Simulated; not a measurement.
# What PBE0 and CCSD(T) cost for InSiO2Cl

InSiO2Cl (SMILES O=[Si](Cl)[O][In]) has 5 atoms, and is taken here as neutral and with spin multiplicity 1. A run at the CCSD(T)/def2-SVP level (90 basis functions) finished in 23 s, on 1 thread of an AMD EPYC (Zen 3).

Neighbour distances: In–O 2.18 Å, Si–Cl 2.13 Å, Si–O 1.54 to 1.61 Å. Single points, computed with an electronic-structure code. Settings: core potential. Each run used 1 thread of an AMD EPYC (Zen 3).
- PBE0 (def2-TZVPD, 225 functions; also forces): 41 s; energy −1090.10589 hartree, HOMO–LUMO gap 5.73 eV, dipole 7.23 D
- MP2 (def2-TZVPP, 196 functions; 16 frozen orbitals): 20 s; energy −1088.66397 hartree, correlation energy −1.04230 hartree
- CCSD(T) (def2-SVP, 90 functions; 16 frozen orbitals): 23 s; energy −1087.84903 hartree, correlation energy −0.69991 hartree

No ratio to PBE0/def2-TZVPD is drawn for MP2/def2-TZVPP or CCSD(T)/def2-SVP, since the runs differ in settings.

The CCSD(T)/def2-SVP run was launched with `dft run input.yaml --threads 1 --pin off --max-ram 2610MiB --events-out events.jsonl --progress --plain --runs-dir runs`.

Each time is the wall time of a single run on a host shared with other jobs, which makes it rough. The times of the program are those of a development build of December 2026. Unless noted, its times include a search for a lower state from other starts. Results belong to these settings; their convergence is not shown here.
